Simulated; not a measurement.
# How long does RPA@PBE take for PtTe2?

PtTe2 has 3 atoms, and is taken here as neutral and with spin multiplicity 3, which need not be its ground state. A run at the RPA@PBE/def2-TZVP level (140 basis functions) needed 8.0 s, on 2 threads of an Arm Neoverse V2, building on an earlier run. Every run below took under a minute.

Neighbour distances: Pt–Te 2.50 Å, Te–Te 2.75 Å. Single points, computed with an electronic-structure code. Settings: def2-TZVP (140 functions); unrestricted; no search from other starts; core potential; started from an earlier run. Each one ran with 2 threads of an Arm Neoverse V2.

| Method | Energy (hartree) | Correlation energy (hartree) | Wall time | Notes |
| --- | --- | --- | --- | --- |
| PBE-D4 | −655.50746 | – | 3.5 s |  |
| r²SCAN-D4 | −655.72412 | – | 8.0 s |  |
| LC-ωPBE | −655.50878 | – | 12 s |  |
| PBE0-D4 | −655.47564 | – | 6.0 s |  |
| ωB97M-V | −655.29584 | – | 54 s |  |
| B2PLYP | −654.91409 | – | 9.5 s | 8 frozen orbitals |
| MP2 | −653.82242 | −1.34790 | 8.5 s | 8 frozen orbitals |
| RPA@PBE | −654.12063 | −1.70860 | 8.0 s | 8 frozen orbitals |

No ratio to PBE-D4 is drawn for the higher levels, because of a start from an earlier run.

The RPA@PBE run was launched with `dft run in.yaml --threads 2 --pin off --events-out ev --progress --plain --max-ram 4352MiB`.

Each time is the wall time of a single run on a host shared with other jobs, which makes it rough. The times of the program are those of a development build of December 2026. The results hold for the settings shown, and need not be converged.
